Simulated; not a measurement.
# AlBSi at 12 levels of theory: results, times and hardware

AlBSi has 3 atoms, and is taken here as neutral and with spin multiplicity 5, which need not be its ground state. A run at the CCSDT(Q)/cc-pVTZ level (98 basis functions) took 25 s, on one NVIDIA H100 GPU and 2 threads of an AMD EPYC 7R13 (Zen 3).

Neighbour distances: Al–Si 2.37 Å, Al–B 2.04 Å. Single points, run with an electronic-structure code.

| Method | Basis | Energy (hartree) | Correlation energy (hartree) | Wall time | Hardware | Notes |
| --- | --- | --- | --- | --- | --- | --- |
| PBE | cc-pVTZ (98 functions) | −556.22722 | – | 3.2 s | 1 × NVIDIA H100 + 2 threads, AMD EPYC 7R13 (Zen 3) | unrestricted |
| r²SCAN | cc-pVTZ (98 functions) | −556.47936 | – | 4.5 s | 1 × NVIDIA H100 + 2 threads, AMD EPYC 7R13 (Zen 3) | unrestricted |
| HF | cc-pVTZ (98 functions) | −555.35759 | – | 10 s | 1 thread, AMD EPYC 7R13 (Zen 3) | unrestricted |
| B3LYP | cc-pVTZ (98 functions) | −556.58272 | – | 1.7 s | 1 × NVIDIA H100 + 2 threads, AMD EPYC 7R13 (Zen 3) | unrestricted |
| PBE0 | cc-pVTZ (98 functions) | −556.27483 | – | 2.9 s | 1 × NVIDIA H100 + 2 threads, AMD EPYC 7R13 (Zen 3) | unrestricted |
| ωB97M-V | cc-pVTZ (98 functions) | −556.48866 | – | 2.6 s | 1 × NVIDIA H100 + 2 threads, AMD EPYC 7R13 (Zen 3) | unrestricted |
| B2PLYP | cc-pVTZ (98 functions) | −556.27590 | – | 2.0 s | 1 × NVIDIA H100 + 2 threads, AMD EPYC 7R13 (Zen 3) | 11 frozen orbitals; unrestricted |
| RPA@PBE | cc-pVTZ (98 functions) | −555.73473 | −0.41858 | 4.5 s | 1 × NVIDIA H100 + 2 threads, AMD EPYC 7R13 (Zen 3) | 11 frozen orbitals; unrestricted |
| MRCISD+Q(10,11) | cc-pVDZ (50 functions) | −555.53911 | – | 22 s | 1 thread, AMD EPYC 9R45 (Zen 5) | frozen core; restricted open-shell |
| CCSD(T) | cc-pVTZ (98 functions) | −555.58899 | −0.23139 | 7.0 s | 1 × NVIDIA H100 + 2 threads, AMD EPYC 7R13 (Zen 3) | 11 frozen orbitals; unrestricted |
| CCSDT | cc-pVDZ (50 functions) | −555.53884 | −0.20489 | 11 s | 1 thread, AMD EPYC 9R45 (Zen 5) | 11 frozen orbitals; restricted open-shell; no search from other starts |
| CCSDT(Q) | cc-pVTZ (98 functions) | −555.59432 | −0.23671 | 25 s | 1 × NVIDIA H100 + 2 threads, AMD EPYC 7R13 (Zen 3) | 11 frozen orbitals; unrestricted |

No ratio to PBE/cc-pVTZ is drawn for the higher levels, because of different hardware or settings or searches for a lower state. CCSDT(Q)/cc-pVTZ lies 5.33 millihartree below CCSD(T)/cc-pVTZ. The T1 diagnostic reaches 0.069, so coupled cluster is less dependable here than usual. A busy host probably lengthened the run of RPA@PBE/cc-pVTZ.

The CCSDT(Q)/cc-pVTZ run was launched with `dft run in.yaml --threads 2 --pin off --events-out ev --progress --plain --max-ram 16896MiB --backend cuda --devices 0, --max-vram 18GiB`.

Each time is the wall time of a single run on a host shared with other jobs, which makes it rough. Other jobs may have used the GPU too. The times of the program are those of a development build of December 2026. Unless noted, its times include a search for a lower state from other starts. The results hold for the settings shown, and need not be converged.
